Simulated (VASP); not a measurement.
# What PBE and r²SCAN cost for Mn2Ge

The system is a crystal of composition Mn2Ge. A run at the r²SCAN level (6 atoms, 6×6×4 k mesh) needed 8.5 min in VASP, with 1 MPI rank on an Intel Xeon. Every run below took under ten minutes.

Cell: 6 atoms, space group P6_3/mmc, edges of 4.187, 4.187 and 5.106 Å, angles of 90°, 90° and 120°, 12.92 Å³ per atom. Single points with forces, stress and populations, computed with VASP 6.6.1. Settings: spin-polarised.

| Method | Basis | k mesh | Gap (eV) | Pressure (GPa) | Net moment (μB) | Wall time | Hardware | Notes |
| --- | --- | --- | --- | --- | --- | --- | --- | --- |
| LDA | PAW (Ge, Mn), 500 eV | 7×7×5 | none | −16.2 | 8.17 | 2.1 min | 1 MPI rank, Intel Xeon Platinum 8488C (Sapphire Rapids) | also fields on a grid |
| PBE | PAW (Ge_d, Mn_pv), 500 eV | 6×6×4 | none | 1.1 | 2.30 | 2.4 min | 1 MPI rank, Intel Xeon Platinum 8375C (Ice Lake) |  |
| r²SCAN | PAW (Ge_d, Mn_pv), 550 eV | 6×6×4 | none | 7.6 | 12.23 | 8.5 min | 1 MPI rank, Intel Xeon |  |

No ratio to PBE is drawn for r²SCAN, since the runs differ in hardware and settings. The time of r²SCAN includes a first step with PBE, which took 2.4 min.

Each step of the r²SCAN run was launched with `mpirun -np 1 vasp_std > vasp.out`.

Each time is the wall time of a single run on a host shared with other jobs, which makes it rough. The results hold for the settings shown, and need not be converged.
